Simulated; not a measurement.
# How long does CCSD(T) take for SnSiH4Cl2?

SnSiH4Cl2 (SMILES Cl[SiH2][SnH2][Cl]) has 8 atoms, and is taken here as neutral and with spin multiplicity 1. A run at the CCSD(T)/def2-SVP level (100 basis functions) needed 27 s, on 1 thread of an AMD EPYC (Zen 3).

Neighbour distances include: Sn–Cl 2.37 Å, Sn–Si 2.57 Å, Si–Cl 2.08 Å, Sn–H 1.71 Å. Single points, computed with an electronic-structure code. Settings: core potential. Hardware for each run: 1 thread of an AMD EPYC (Zen 3).
- MP2 (def2-TZVPP, 232 functions; 19 frozen orbitals): 23 s; energy −1424.56530 hartree, correlation energy −0.82540 hartree
- CCSD(T) (def2-SVP, 100 functions; 19 frozen orbitals): 27 s; energy −1423.84912 hartree, correlation energy −0.54123 hartree

No cost ratio is given, since the runs differ in settings.

Another geometry was used too. Neighbour distances include: Sn–Cl 2.32 Å, Sn–Si 2.57 Å, Si–Cl 1.99 Å, Sn–H 1.72 Å. Single point, computed with an electronic-structure code. Settings: def2-SVP (100 functions); no search from other starts; core potential. r²SCAN-D4 took 7.8 s on 1 thread of an AMD EPYC (Zen 3). Result: energy −1426.27817 hartree, HOMO–LUMO gap 5.44 eV.

The CCSD(T)/def2-SVP run was launched with `dft run input.yaml --threads 1 --pin off --max-ram 2610MiB --events-out events.jsonl --progress --plain --runs-dir runs`.

Each time is the wall time of a single run on a host shared with other jobs, which makes it rough. The program was a development build of December 2026, and later builds may differ in speed. Unless noted, its times include a search for a lower state from other starts. The results hold for the settings shown, and need not be converged.
